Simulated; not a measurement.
# Timings for CClFSi: PBE, CCSD(T) and more

CClFSi has 4 atoms, and is taken here as neutral and with spin multiplicity 1. A run at the CCSD(T)/def2-TZVPP level (146 basis functions) needed 16 s, on 2 threads of an Arm Neoverse V2. Every run below took under a minute.

Neighbour distances: Si–Cl 2.01 Å, Si–F 1.58 Å, Si–C 1.79 Å. Single points, computed with an electronic-structure code. Settings: def2-TZVPP (146 functions). Each one ran with 2 threads of an Arm Neoverse V2.

| Method | Energy (hartree) | Correlation energy (hartree) | HOMO–LUMO gap (eV) | Wall time | Notes |
| --- | --- | --- | --- | --- | --- |
| PBE-D4 | −887.13135 | – | – | 1.6 s |  |
| r²SCAN-D4 | −887.48262 | – | – | 2.8 s |  |
| B3LYP-D4 | −887.64519 | – | – | 2.1 s |  |
| PBE0-D4 | −887.18730 | – | 2.49 | 1.9 s |  |
| ωB97M-V | −887.53516 | – | – | 14 s |  |
| CCSD(T) | −886.44260 | −0.72788 | – | 16 s | 12 frozen orbitals |

At the same numerical settings on the same kind of machine, r²SCAN-D4 took about 1.7 times as long as PBE-D4, ωB97M-V about 8.4 times and CCSD(T) about 9.6 times.

The CCSD(T) run was launched with `dft run in.yaml --threads 2 --pin off --events-out ev --progress --plain --max-ram 4352MiB`.

Times are wall-clock times, each measured once on a shared host, where other jobs can slow it. The program was a development build of December 2026, and later builds may differ in speed. Unless noted, its times include a search for a lower state from other starts. The results hold for the settings shown, and need not be converged.
